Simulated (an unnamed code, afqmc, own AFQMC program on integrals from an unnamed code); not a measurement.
# CSi at 15 levels of theory: results, times and hardware

CSi has 2 atoms, and is taken here with a charge of +1 and with spin multiplicity 2. A run at the full CI/cc-pVDZ level (32 basis functions) needed 28 s in the unnamed code, on one NVIDIA H100 GPU and 2 threads of an AMD EPYC 7R13 (Zen 3).

Neighbour distances: Si–C 1.71 Å. Single points, run with the unnamed code.

| Method | Basis | Energy (hartree) | Correlation energy (hartree) | Wall time | Hardware | Notes |
| --- | --- | --- | --- | --- | --- | --- |
| PBE | cc-pVTZ (64 functions) | −326.84118 | – | 9.5 s | 1 thread, Arm Neoverse V2 | unrestricted |
| revPBE | cc-pVTZ (64 functions) | −326.97702 | – | 9.0 s | 1 thread, Arm Neoverse V2 | unrestricted |
| r²SCAN | cc-pVTZ (64 functions) | −326.99012 | – | 21 s | 1 thread, AMD EPYC 7R13 (Zen 3) | unrestricted |
| HF | cc-pVTZ (64 functions) | −326.32655 | – | 2.8 s | 1 thread, Arm Neoverse V2 | unrestricted |
| B3LYP | cc-pVTZ (64 functions) | −327.05930 | – | 9.0 s | 1 thread, Arm Neoverse V2 | unrestricted |
| HSE06 | cc-pVTZ (64 functions) | −326.85854 | – | 11 s | 1 thread, Arm Neoverse V2 | unrestricted |
| ωB97M-V | cc-pVTZ (64 functions) | −327.00623 | – | 21 s | 1 thread, AMD EPYC 7R13 (Zen 3) | unrestricted |
| B2PLYP | cc-pVTZ (64 functions) | −326.88519 | – | 12 s | 1 thread, Arm Neoverse V2 | 6 frozen orbitals; unrestricted |
| MP2 | def2-SVPD (44 functions) | −326.25209 | −0.13590 | 1.6 s | 1 thread, Arm Neoverse V2 | 6 frozen orbitals; restricted open-shell |
| RPA@PBE | cc-pVTZ (64 functions) | −326.62014 | −0.32802 | 15 s | 1 thread, Arm Neoverse V2 | 6 frozen orbitals; unrestricted |
| MRCISD+Q(5,6) | cc-pVDZ (32 functions) | −326.44710 | – | 1.4 s | 1 thread, Arm Neoverse V2 | frozen core; restricted open-shell |
| CCSD(T) | 6-31G (22 functions) | −326.31529 | −0.13201 | 2.2 s | 1 thread, Intel Xeon Platinum 8259CL (Cascade Lake) | no frozen orbitals; restricted open-shell; no search from other starts; also forces |
| full CI | cc-pVDZ (32 functions) | −326.44724 | – | 28 s | 1 × NVIDIA H100 + 2 threads, AMD EPYC 7R13 (Zen 3) | 6 frozen orbitals; restricted open-shell |

No ratio to PBE/cc-pVTZ is drawn for the higher levels, because of different hardware or settings or searches for a lower state. ⟨S²⟩ of the unrestricted determinant reaches 1.95, against 0.75 for a pure spin state.

The geometry is the same as above. Single point, run with afqmc (an in-house AFQMC program). Settings: cc-pVTZ (64 functions); restricted open-shell; 7 correlated electrons; integrals made beforehand; AFQMC/CISD (phaseless, with the CISD trial state; statistical error 0.21 millihartree) on one NVIDIA H100 GPU and 2 threads of an AMD EPYC 7R13 (Zen 3). Result: energy −326.48773 hartree.

Another geometry was used too. Neighbour distances: Si–C 1.98 Å. The geometry need not be a minimum. Single points, computed with the unnamed code. Settings: cc-pVDZ (32 functions). Each one ran with 1 thread of an AMD EPYC 7R43 (Zen 3).

| Method | Energy (hartree) | Correlation energy (hartree) | Wall time | Notes |
| --- | --- | --- | --- | --- |
| PBE | −326.82834 | – | 6.5 s | unrestricted |
| CCSDT(Q) | −326.45043 | −0.17908 | 9.0 s | 6 frozen orbitals; restricted open-shell |

No ratio is drawn from the two times, since the runs differ in settings. ⟨S²⟩ of the unrestricted determinant reaches 1.76, against 0.75 for a pure spin state.

The full CI/cc-pVDZ run was launched with `dft run in.yaml --threads 2 --pin off --events-out ev --progress --plain --max-ram 24576MiB --backend cuda --devices 0, --max-vram 18GiB`.

Times are wall-clock times, each measured once on a shared host, where other jobs can slow it. Other jobs may have used the GPU too. The times of the unnamed code are those of a development build of December 2026. Unless noted, its times include a search for a lower state from other starts. Results belong to these settings; their convergence is not shown here.
